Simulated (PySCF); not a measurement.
# How long does ωB97X take for C5H5O2Se?

C5H5O2Se (SMILES [O-]C(O)c1ccc[se]1) has 13 atoms, and is taken here with a charge of −1 and with spin multiplicity 1. A run at the ωB97X-D3(BJ)/ma-def2-SVP level (187 basis functions) needed 23 s in PySCF, on 1 thread of an Arm Neoverse V1. Every run below took under a minute.

Neighbour distances include: C–Se 1.86 to 1.87 Å, C–O 1.31 to 1.47 Å, C–C 1.37 to 1.53 Å, O–H 0.97 Å. Single points, run with PySCF 2.14.0 (with in-house routines). Settings: ma-def2-SVP (187 functions); density fitting. Hardware for each run: 1 thread of an Arm Neoverse V1.
- r²SCAN-D3(BJ): 39 s; energy −2744.83102 hartree, HOMO–LUMO gap 2.71 eV
- ωB97X-D3(BJ) (also fields on a grid): 23 s; energy −2745.06404 hartree, HOMO–LUMO gap 8.03 eV

No cost ratio is given, since the runs differ in settings.

Times are wall-clock times, each measured once on a shared host, where other jobs can slow it. Results belong to these settings; their convergence is not shown here.
